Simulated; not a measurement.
# The cost of calculations on CHISi

CHISi has 4 atoms, and is taken here as neutral and with spin multiplicity 1. A run at the CCSD(T)/def2-TZVPP level (137 basis functions) took 19 s, on 2 threads of an Arm Neoverse V2. Every run below took under a minute.

Neighbour distances: Si–I 2.75 Å, C–I 2.17 Å, Si–C 1.70 Å, C–H 1.08 Å. Single points, run with an electronic-structure code. Settings: def2-TZVPP (137 functions); core potential. Hardware for each run: 2 threads of an Arm Neoverse V2.
- PBE-D4: 1.1 s; energy −625.64833 hartree
- r²SCAN-D4: 2.8 s; energy −625.91354 hartree
- B3LYP-D4: 1.7 s; energy −625.97139 hartree
- PBE0-D4: 1.7 s; energy −625.69573 hartree, HOMO–LUMO gap 4.18 eV
- ωB97M-V: 6.0 s; energy −625.80111 hartree
- CCSD(T) (10 frozen orbitals): 19 s; energy −624.74739 hartree, correlation energy −0.77260 hartree

On like hardware and at like settings, r²SCAN-D4 took about 2.4 times as long as PBE-D4, ωB97M-V about 5.2 times and CCSD(T) about 17 times.

The CCSD(T) run was launched with `dft run in.yaml --threads 2 --pin off --events-out ev --progress --plain --max-ram 4352MiB`.

Each time is the wall time of a single run on a shared host, where other jobs can slow it. The program was a development build of December 2026, and later builds may differ in speed. Unless noted, its times include a search for a lower state from other starts. The results hold for the settings shown, and need not be converged.
